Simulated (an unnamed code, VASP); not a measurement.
# What r²SCAN cost for ScRh3P4

The system is a crystal of composition ScRh3P4. A relaxation of cell and atoms at the r²SCAN+rVV10 level (8 atoms, 8×8×8 k mesh) finished in 1.9 min in the unnamed code, on 4 threads of an Arm Neoverse V1.

Starting cell: 8 atoms, space group R-3m, edges of 11.728 Å, angles of 17.9°, 16.67 Å³ per atom. Relaxation of cell and atoms, computed with the unnamed code. Settings: plane waves to 500 eV with PAW; an 8×8×8 k mesh; no spin polarisation. r²SCAN+rVV10 took 1.9 min on 4 threads of an Arm Neoverse V1. Result: relaxed volume 16.92 Å³/atom, no gap.

The cell is the same as at the start above. Single point with forces, stress and fields on a grid, computed with VASP 6.6.1. Settings: plane waves to 500 eV with PAW (P, Rh_pv, Sc_sv); a 6×6×6 k mesh; no spin polarisation; PBEsol. Result: no gap, pressure 0.1 GPa, largest force 0.020 eV/Å.

A busy host probably lengthened the run of PBEsol.

The r²SCAN+rVV10 run was launched with `dft run input.yaml --threads 4 --pin off --max-ram 4608MiB --backend cpu --events-out ev --progress --plain --runs-dir out`.

Times are wall-clock times, each measured once on a shared host, where other jobs can slow it. The times of the unnamed code are those of a development build of December 2026. Results belong to these settings; their convergence is not shown here.
